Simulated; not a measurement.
# GaBGeSiH4: results and run times by method

GaBGeSiH4 has 8 atoms, and is taken here as neutral and with spin multiplicity 1. A run at the r²SCAN-D4/def2-SVP level (116 basis functions) took 1.4 s, on 2 threads of an Intel Xeon 6975P-C (Granite Rapids). Every run below took under ten seconds.

Neighbour distances include: Ga–Ge 2.55 Å, Ge–Si 2.57 Å, Ga–Si 2.50 Å, B–Ge 1.97 Å. Single points, computed with an electronic-structure code. Each run used 2 threads of an Intel Xeon 6975P-C (Granite Rapids).

| Method | Basis | Energy (hartree) | HOMO–LUMO gap (eV) | Wall time | Notes |
| --- | --- | --- | --- | --- | --- |
| r²SCAN-D4 | def2-SVP (116 functions) | −4317.86113 | 2.11 | 1.4 s | no search from other starts |
| HF | STO-3G (54 functions) | −4264.80219 | – | 0.52 s |  |

No cost ratio is given, since the runs differ in settings.

The r²SCAN-D4/def2-SVP run was launched with `dft run input.yaml --threads 2 --pin off --max-ram 4350MiB --events-out events.jsonl --progress --plain --runs-dir runs`.

Each time is the wall time of a single run on a host shared with other jobs, which makes it rough. The times of the program are those of a development build of December 2026. Unless noted, its times include a search for a lower state from other starts. Results belong to these settings; their convergence is not shown here.
